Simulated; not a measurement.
# CH5Si2: results and run times by method

CH5Si2 (SMILES C[Si-]=[SiH2]) has 8 atoms, and is taken here with a charge of −1 and with spin multiplicity 1. A run at the CCSD(T)/def2-SVPD level (108 basis functions) needed 4.8 s, on 2 threads of an Arm Neoverse V2. Every run below took under ten seconds.

Neighbour distances: Si–Si 2.20 Å, Si–C 1.97 Å, Si–H 1.51 to 1.52 Å, C–H 1.10 Å. Single points, run with an electronic-structure code. Each one ran with 2 threads of an Arm Neoverse V2.

| Method | Basis | Energy (hartree) | Correlation energy (hartree) | Wall time | Notes |
| --- | --- | --- | --- | --- | --- |
| MP2 | def2-TZVPPD (218 functions) | −619.05424 | −0.43757 | 4.5 s | 11 frozen orbitals |
| CCSD(T) | def2-SVPD (108 functions) | −618.81287 | −0.44036 | 4.8 s | 11 frozen orbitals |

No cost ratio is given, since the runs differ in settings.

Another geometry was used too. Neighbour distances: Si–Si 2.14 Å, Si–C 1.92 Å, Si–H 1.50 Å, C–H 1.09 Å. Single point, run with an electronic-structure code. Settings: def2-SVPD (108 functions); no search from other starts. r²SCAN-D4 took 1.4 s on 2 threads of an Arm Neoverse V2. Result: energy −619.78039 hartree.

The CCSD(T)/def2-SVPD run was launched with `dft run input.yaml --threads 2 --pin off --max-ram 4350MiB --events-out events.jsonl --progress --plain --runs-dir runs`.

Each time is the wall time of a single run on a shared host, where other jobs can slow it. The times of the program are those of a development build of December 2026. Unless noted, its times include a search for a lower state from other starts. Results belong to these settings; their convergence is not shown here.
